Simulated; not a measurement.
# What PBE and PBE0 cost for B4As4H16

B4As4H16 has 24 atoms, and is taken here as neutral and with spin multiplicity 3, which need not be its ground state. A run at the PBE0-D4/def2-SVP level (264 basis functions) needed 65 s, on 4 threads of an Arm Neoverse V2. Every run below took under five minutes.

Neighbour distances: B–As 2.06 Å, As–H 1.52 Å, B–H 1.22 Å. Single points, run with an electronic-structure code. Settings: def2-SVP (264 functions); unrestricted; no search from other starts. Each run used 4 threads of an Arm Neoverse V2.
- PBE-D4 (started from an earlier run): 22 s; energy −9049.63414 hartree
- PBE0-D4: 65 s; energy −9049.92467 hartree

No cost ratio is given, since the runs differ in settings.

The PBE0-D4 run was launched with `dft run in.yaml --threads 4 --pin off --events-out ev --progress --plain --max-ram 6963MiB`.

Each time is the wall time of a single run on a host shared with other jobs, which makes it rough. The times of the program are those of a development build of December 2026. Results belong to these settings; their convergence is not shown here.
